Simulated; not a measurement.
# C8H18F2N4Zr at 11 levels of theory: results, times and hardware

C8H18F2N4Zr has 33 atoms, and is taken here as neutral and with spin multiplicity 1. A run at the CCSD(T)/def2-SVP level (317 basis functions) needed 35 s, on one NVIDIA H100 GPU and 2 threads of an AMD EPYC 7R13 (Zen 3), building on an earlier run. Every run below took under a minute.

Neighbour distances include: Zr–F 1.94 to 1.95 Å, Zr–N 2.22 to 2.29 Å, Zr–C 2.71 Å, C–N 1.33 to 1.44 Å. Single points, computed with an electronic-structure code. Settings: no search from other starts. Each run used one NVIDIA H100 GPU and 2 threads of an AMD EPYC 7R13 (Zen 3).

| Method | Basis | Energy (hartree) | Correlation energy (hartree) | HOMO–LUMO gap (eV) | Dipole (D) | Wall time | Notes |
| --- | --- | --- | --- | --- | --- | --- | --- |
| PBE-D4 | def2-TZVP (582 functions) | −781.18315 | – | 3.12 | – | 3.2 s | density fitting; core potential; started from an earlier run |
| B97M-V | def2-TZVP (582 functions) | −781.92796 | – | 3.60 | – | 6.0 s | density fitting; core potential; started from an earlier run |
| r²SCAN-D4 | def2-TZVP (582 functions) | −781.65749 | – | 3.50 | 5.75 | 5.5 s | density fitting; core potential; started from an earlier run; also forces |
| HF | STO-3G (115 functions) | −4224.38921 | – | 12.76 | – | 2.4 s |  |
| CAM-B3LYP-D4 | def2-TZVP (582 functions) | −781.67991 | – | 7.63 | – | 3.7 s | density fitting; core potential; started from an earlier run |
| LC-ωPBE | def2-TZVP (582 functions) | −781.57363 | – | 10.09 | – | 3.3 s | density fitting; core potential; started from an earlier run |
| PBE0-D4 | def2-TZVP (582 functions) | −781.19563 | – | 5.21 | 5.92 | 5.5 s | density fitting; core potential; started from an earlier run; also forces |
| PBE-QIDH | def2-SVPD (464 functions) | −780.05552 | – | – | – | 14 s | 14 frozen orbitals; density fitting; core potential; also forces |
| MP2 | def2-TZVP (582 functions) | −780.15024 | −2.96651 | – | – | 4.3 s | 14 frozen orbitals; core potential; started from an earlier run |
| RPA@PBE | def2-TZVP (582 functions) | −781.65330 | −4.66802 | – | – | 8.6 s | 14 frozen orbitals; core potential; started from an earlier run |
| CCSD(T) | def2-SVP (317 functions) | −778.96443 | −2.60930 | – | – | 35 s | 14 frozen orbitals; core potential; started from an earlier run |

No ratio to PBE-D4/def2-TZVP is drawn for the higher levels, because of different settings or a start from an earlier run.

The CCSD(T)/def2-SVP run was launched with `dft run in.yaml --threads 2 --pin off --events-out ev --progress --plain --max-ram 22528MiB --backend cuda --devices 0, --max-vram 18GiB`.

Times are wall-clock times, each measured once on a host shared with other jobs, which makes it rough. Other jobs may have used the GPU too. The times of the program are those of a development build of December 2026. The results hold for the settings shown, and need not be converged.
